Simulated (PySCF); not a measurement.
# Timings for BNH3Cl3: PBE, CCSD(T) and more

BNH3Cl3 has 8 atoms, and is taken here as neutral and with spin multiplicity 1. A run at the CCSD(T)/def2-TZVP level (191 basis functions) took 7.6 min in PySCF, on 2 threads of an Intel Xeon Platinum 8375C (Ice Lake). Every run below took under ten minutes.

Neighbour distances: B–Cl 1.74 Å, B–N 1.50 Å, Cl–H 1.60 Å, N–H 1.01 to 1.24 Å. The geometry comes from a search for a transition state. Single points, computed with PySCF 2.14.0. Settings: density fitting. Each one ran with 2 threads of an Intel Xeon Platinum 8375C (Ice Lake).

| Method | Basis | Energy (hartree) | Correlation energy (hartree) | HOMO–LUMO gap (eV) | Dipole (D) | Wall time | Notes |
| --- | --- | --- | --- | --- | --- | --- | --- |
| PBE-D4 | def2-TZVPP (230 functions) | −1461.53637 | – | 4.35 | 5.07 | 18 s |  |
| SVWN5 | def2-TZVPP (230 functions) | −1457.03160 | – | 4.26 | 5.09 | 12 s |  |
| r²SCAN-D4 | def2-TZVPP (230 functions) | −1462.06455 | – | 4.97 | 5.29 | 27 s |  |
| B3LYP-D4 | def2-TZVPP (230 functions) | −1462.25670 | – | 6.18 | 5.29 | 15 s |  |
| PBE0-D4 | def2-TZVPP (230 functions) | −1461.65246 | – | 6.66 | 5.32 | 15 s |  |
| ωB97M-V | def2-TZVPP (230 functions) | −1462.09358 | – | 11.06 | 5.39 | 72 s |  |
| PBE-QIDH | def2-TZVPP (230 functions) | −1461.38447 | – | – | – | 16 s | 17 frozen orbitals |
| MP2 | def2-TZVPP (230 functions) | −1460.45970 | −0.91325 | – | – | 3.6 s | 17 frozen orbitals |
| CCSD(T) | def2-TZVP (191 functions) | −1460.53617 | −0.99239 | – | – | 7.6 min | 17 frozen orbitals |

On like hardware and at like settings, ωB97M-V/def2-TZVPP took about 4.1 times as long as PBE-D4/def2-TZVPP, PBE-QIDH/def2-TZVPP about 0.88 times and MP2/def2-TZVPP about 0.20 times. A ratio under one can come from fewer iterations or a quieter host. No ratio to PBE-D4/def2-TZVPP is drawn for CCSD(T)/def2-TZVP, since the runs differ in settings.

The CCSD(T)/def2-TZVP run was launched with `python input.py`.

Times are wall-clock times, each measured once on a host shared with other jobs, which makes it rough. The results hold for the settings shown, and need not be converged.
